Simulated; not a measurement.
# How long does r²SCAN take for CH3BGa?

CH3BGa (SMILES B[CH][Ga]) has 6 atoms, and is taken here as neutral and with spin multiplicity 2. A run at the r²SCAN-D4/def2-SVP level (75 basis functions) needed 7.2 s, on 1 thread of an Arm Neoverse N1. Every run below took under ten seconds.

Neighbour distances: Ga–C 2.06 Å, B–C 1.47 Å, C–H 1.09 Å, B–H 1.18 to 1.19 Å. Single points, run with an electronic-structure code. Settings: unrestricted. Each one ran with 1 thread of an Arm Neoverse N1.
- r²SCAN-D4 (def2-SVP, 75 functions; no search from other starts): 7.2 s; energy −1989.17568 hartree
- HF (STO-3G, 31 functions): 8.4 s; energy −1964.43980 hartree

No cost ratio is given, since the runs differ in settings. ⟨S²⟩ of the unrestricted determinant reaches 1.58, against 0.75 for a pure spin state.

The r²SCAN-D4/def2-SVP run was launched with `dft run input.yaml --threads 1 --pin off --max-ram 2610MiB --events-out events.jsonl --progress --plain --runs-dir runs`.

Each time is the wall time of a single run on a shared host, where other jobs can slow it. The program was a development build of December 2026, and later builds may differ in speed. Unless noted, its times include a search for a lower state from other starts. Results belong to these settings; their convergence is not shown here.
